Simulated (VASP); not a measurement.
# The cost of calculations on Ti8

The system is a slab of composition Ti8. A run at the r²SCAN-D3(BJ) level (8 atoms, 9×9×1 k mesh) needed 31 min in VASP, with 1 MPI rank on an Intel Xeon Platinum 8559C (Emerald Rapids).

Cell: 8 atoms, edges of 2.832, 4.580 and 24.254 Å, angles of 90°. Single point with forces and stress, run with VASP 6.6.1. Settings: plane waves to 520 eV with PAW (Ti_sv); a 12×8×1 k mesh; no spin polarisation. PBE took 37 min with 1 MPI rank on an Intel Xeon Platinum 8259CL (Cascade Lake). Result: no gap, largest force 0.026 eV/Å.

Another structure of this composition: 8 atoms, edges of 4.599, 4.599 and 23.571 Å, angles of 90°, 90° and 120°. Single point with forces and stress, computed with VASP 6.6.1. Settings: plane waves to 520 eV with PAW (Ti_sv); a 9×9×1 k mesh; no spin polarisation. r²SCAN-D3(BJ) took 31 min with 1 MPI rank on an Intel Xeon Platinum 8559C (Emerald Rapids). Result: no gap, largest force 1.892 eV/Å.

The forces show that the atoms are well away from equilibrium. The time of r²SCAN-D3(BJ) includes a first step with PBE, which took 8.5 min. A busy host probably lengthened the run of r²SCAN-D3(BJ).

Each step of the r²SCAN-D3(BJ) run was launched with `mpirun -np 1 vasp_std > vasp.out`.

Each time is the wall time of a single run on a host shared with other jobs, which makes it rough. The results hold for the settings shown, and need not be converged.
